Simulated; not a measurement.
# The cost of calculations on C2H6O2S2W

C2H6O2S2W has 13 atoms, and is taken here with a charge of −1 and with spin multiplicity 2. A run at the PBE0-D4/def2-TZVPD level (343 basis functions) took 64 s, on 4 threads of an Intel Xeon Platinum 8259CL (Cascade Lake). Every run below took under five minutes.

Neighbour distances: W–S 2.16 Å, W–O 1.87 Å, C–O 1.41 Å, C–H 1.11 Å. Single points, computed with an electronic-structure code. Settings: def2-TZVPD (343 functions); unrestricted; no search from other starts; core potential. Each one ran with 4 threads of an Intel Xeon Platinum 8259CL (Cascade Lake).

| Method | Energy (hartree) | Wall time | Notes |
| --- | --- | --- | --- |
| PBE-D4 | −1093.54952 | 20 s | started from an earlier run |
| BHLYP-D4 | −1093.82821 | 79 s | started from an earlier run |
| PBE0-D4 | −1093.55331 | 64 s |  |

No ratio to PBE-D4 is drawn for BHLYP-D4 or PBE0-D4, because of different settings or a start from an earlier run. The highest filled level lies above zero in at least one run, where the extra charge is then held only by the finite basis.

The PBE0-D4 run was launched with `dft run in.yaml --threads 4 --pin off --events-out ev --progress --plain --max-ram 8704MiB`.

Each time is the wall time of a single run on a host shared with other jobs, which makes it rough. The program was a development build of December 2026, and later builds may differ in speed. Results belong to these settings; their convergence is not shown here.
